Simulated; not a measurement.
# Timings for C5H5BrF2: r²SCAN, CCSD(T) and more

C5H5BrF2 (SMILES C=CC(Br)C=C(F)F) has 13 atoms, and is taken here as neutral and with spin multiplicity 1. A run at the CCSD(T)/def2-SVP level (155 basis functions) took 58 s, on 4 threads of an Arm Neoverse V2. Every run below took under a minute.

Neighbour distances: C–Br 2.04 Å, C–F 1.32 to 1.33 Å, C–C 1.34 to 1.49 Å, C–H 1.10 Å. Single points, run with an electronic-structure code. Hardware for each run: 4 threads of an Arm Neoverse V2.
- MP2 (def2-TZVPP, 335 functions; 16 frozen orbitals): 11 s; energy −2965.21878 hartree, correlation energy −1.57264 hartree
- CCSD(T) (def2-SVP, 155 functions; 16 frozen orbitals): 58 s; energy −2964.21217 hartree, correlation energy −1.34621 hartree

No ratio is drawn from the two times, since the runs differ in settings.

Another geometry was used too. Neighbour distances: C–Br 2.01 Å, C–F 1.32 to 1.33 Å, C–C 1.32 to 1.49 Å, C–H 1.08 to 1.09 Å. Single point, run with an electronic-structure code. Settings: def2-SVP (155 functions); no search from other starts. r²SCAN-D4 took 1.8 s on 4 threads of an Arm Neoverse V2. Result: energy −2966.51620 hartree.

The CCSD(T)/def2-SVP run was launched with `dft run input.yaml --threads 4 --pin off --max-ram 7830MiB --events-out events.jsonl --progress --plain --runs-dir runs`.

Times are wall-clock times, each measured once on a shared host, where other jobs can slow it. The program was a development build of December 2026, and later builds may differ in speed. Unless noted, its times include a search for a lower state from other starts. Results belong to these settings; their convergence is not shown here.
